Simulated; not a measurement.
# What HF and r²SCAN cost for SiNH2SF

SiNH2SF (SMILES F[SiH]=NS) has 6 atoms, and is taken here as neutral and with spin multiplicity 1. A run at the r²SCAN-D4/def2-SVP level (74 basis functions) finished in 1.7 s, on 1 thread of an Arm Neoverse V2.

Neighbour distances include: Si–F 1.60 Å, N–S 1.70 Å, Si–N 1.62 Å, S–H 1.34 Å. Single points, run with an electronic-structure code. Hardware for each run: 1 thread of an Arm Neoverse V2.
- r²SCAN-D4 (def2-SVP, 74 functions; no search from other starts): 1.7 s; energy −843.01196 hartree
- HF (STO-3G, 30 functions): 0.12 s; energy −831.62594 hartree

No ratio is drawn from the two times, since the runs differ in settings.

The r²SCAN-D4/def2-SVP run was launched with `dft run input.yaml --threads 1 --pin off --max-ram 2610MiB --events-out events.jsonl --progress --plain --runs-dir runs`.

Times are wall-clock times, each measured once on a shared host, where other jobs can slow it. The times of the program are those of a development build of December 2026. Unless noted, its times include a search for a lower state from other starts. The results hold for the settings shown, and need not be converged.
